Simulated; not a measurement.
# CH3B2ClF: results and run times by method

CH3B2ClF (SMILES F[B+]CBCl) has 8 atoms, and is taken here with a charge of +1 and with spin multiplicity 1. A run at the CCSD(T)/def2-SVP level (89 basis functions) took 17 s, on 1 thread of an AMD EPYC (Zen 3).

Neighbour distances include: B–Cl 1.71 Å, B–F 1.24 Å, B–C 1.47 to 1.64 Å, C–H 1.10 to 1.11 Å. Single points, computed with an electronic-structure code. Hardware for each run: 1 thread of an AMD EPYC (Zen 3).

| Method | Basis | Energy (hartree) | Correlation energy (hartree) | Wall time | Notes |
| --- | --- | --- | --- | --- | --- |
| MP2 | def2-TZVPP (208 functions) | −648.58053 | −0.76725 | 14 s | 9 frozen orbitals |
| CCSD(T) | def2-SVP (89 functions) | −648.08650 | −0.65497 | 17 s | 9 frozen orbitals |

No ratio is drawn from the two times, since the runs differ in settings.

Another geometry was used too. Neighbour distances include: B–Cl 1.64 Å, B–F 1.24 Å, B–C 1.45 to 1.69 Å, C–H 1.10 Å. Single point, computed with an electronic-structure code. Settings: def2-SVP (89 functions); no search from other starts. r²SCAN-D4 took 5.7 s on 1 thread of an AMD EPYC (Zen 3). Result: energy −649.00077 hartree, HOMO–LUMO gap 4.60 eV.

The CCSD(T)/def2-SVP run was launched with `dft run input.yaml --threads 1 --pin off --max-ram 2610MiB --events-out events.jsonl --progress --plain --runs-dir runs`.

Times are wall-clock times, each measured once on a host shared with other jobs, which makes it rough. The program was a development build of December 2026, and later builds may differ in speed. Unless noted, its times include a search for a lower state from other starts. The results hold for the settings shown, and need not be converged.
